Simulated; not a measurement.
# What PBE and CCSD(T) cost for YNH2Cl2

YNH2Cl2 has 6 atoms, and is taken here with a charge of +1 and with spin multiplicity 2. A run at the CCSD(T)/def2-SVP level (91 basis functions) needed 41 s, on 1 thread of an AMD EPYC 9R45 (Zen 5). Every run below took under a minute.

Neighbour distances: Y–Cl 2.46 Å, Y–N 2.10 Å, N–H 1.01 Å. Single points, computed with an electronic-structure code. Settings: def2-SVP (91 functions); unrestricted; core potential. Each one ran with 1 thread of an AMD EPYC 9R45 (Zen 5).

| Method | Energy (hartree) | Correlation energy (hartree) | Wall time | Notes |
| --- | --- | --- | --- | --- |
| PBE | −1013.77506 | – | 21 s |  |
| revPBE | −1014.06219 | – | 21 s |  |
| r²SCAN | −1014.14494 | – | 27 s |  |
| HF | −1012.09703 | – | 2.4 s |  |
| B3LYP | −1014.25087 | – | 25 s |  |
| BHLYP | −1014.10971 | – | 7.2 s |  |
| PBE0 | −1013.83136 | – | 21 s |  |
| MP2 | −1012.65704 | −0.56001 | 2.5 s | 11 frozen orbitals |
| CCSD(T) | −1012.71543 | −0.61840 | 41 s | 11 frozen orbitals |

No ratio to PBE is drawn for the higher levels, because of different settings or searches for a lower state. MP2 gives 91 % of the correlation energy of CCSD(T).

The CCSD(T) run was launched with `dft run run.yaml --threads 1 --pin off --max-ram 2610MiB --events-out events.jsonl --progress --plain --runs-dir runs`.

Each time is the wall time of a single run on a shared host, where other jobs can slow it. The program was a development build of December 2026, and later builds may differ in speed. Unless noted, its times include a search for a lower state from other starts. The results hold for the settings shown, and need not be converged.
